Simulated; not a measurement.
# The cost of calculations on C2H6B2FLi

C2H6B2FLi has 12 atoms, and is taken here as neutral and with spin multiplicity 1. A run at the r²SCAN-D4/def2-SVP level (109 basis functions) took 1.8 s, on 2 threads of an Intel Xeon at 2.7 GHz. Every run below took under ten seconds.

Neighbour distances include: B–F 1.34 Å, C–C 1.55 Å, Li–F 1.91 Å, B–C 1.59 to 1.60 Å. Single points, computed with an electronic-structure code. Hardware for each run: 2 threads of an Intel Xeon at 2.7 GHz.
- r²SCAN-D4 (def2-SVP, 109 functions; no search from other starts): 1.8 s; energy −236.49922 hartree
- HF (STO-3G, 36 functions): 0.22 s; energy −232.39919 hartree

No cost ratio is given, since the runs differ in settings.

The r²SCAN-D4/def2-SVP run was launched with `dft run input.yaml --threads 2 --pin off --max-ram 4350MiB --events-out events.jsonl --progress --plain --runs-dir runs`.

Each time is the wall time of a single run on a host shared with other jobs, which makes it rough. The program was a development build of December 2026, and later builds may differ in speed. Unless noted, its times include a search for a lower state from other starts. The results hold for the settings shown, and need not be converged.
